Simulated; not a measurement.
How long does HSE06 take for Ga31N32?

The system is a supercell of composition Ga31N32 with a charge of +1 per cell. A run at the HSE06 level (63 atoms, 1×1×1 shifted k mesh) finished in 76 s, on one NVIDIA GB300 GPU and 8 threads of an Arm Neoverse V2. Every run below took under five minutes.

Cell: 63 atoms, edges of 8.996 Å, angles of 90°, 11.56 Å³ per atom. Single point with forces, populations and analysis of states, run with an electronic-structure code. Settings: plane waves to 420 eV with PAW; a 1×1×1 shifted k mesh; spin-polarised; symmetry off. HSE06 took 76 s on one NVIDIA GB300 GPU and 8 threads of an Arm Neoverse V2. Result: gap 1.23 eV, largest force 0.746 eV/Å, net moment 4.00 μB.

The forces show that the atoms are well away from equilibrium.

Starting cell: 63 atoms, edges of 8.996 Å, angles of 90°, 11.56 Å³ per atom. Its atoms' positions may differ from those above. Relaxation of the atoms, computed with an electronic-structure code. Further output: populations. Settings: plane waves to 420 eV with PAW; a 1×1×1 shifted k mesh; spin-polarised; symmetry off. PBEsol took 17 s on one NVIDIA GB300 GPU and 8 threads of an Arm Neoverse V2. Result: gap 0.29 eV, net moment 2.00 μB.

The HSE06 run was launched with:
    dft run in.yaml --threads 8 --pin off --max-ram 118750MiB --runs-dir r --events-out ev --progress --plain --backend cuda --devices 0,

Each time is the wall time of a single run on a host shared with other jobs, which makes it rough. Other jobs may have used the GPU too. The program was a development build of December 2026, and later builds may differ in speed. With spin, its times can include a search for a lower state. Gaps lie between the cell's highest filled and lowest empty level on the k mesh. The 1×1×1 mesh is coarse, and a denser one would cost more. Some runs may not have reached the lowest state. The results hold for the settings shown, and need not be converged.
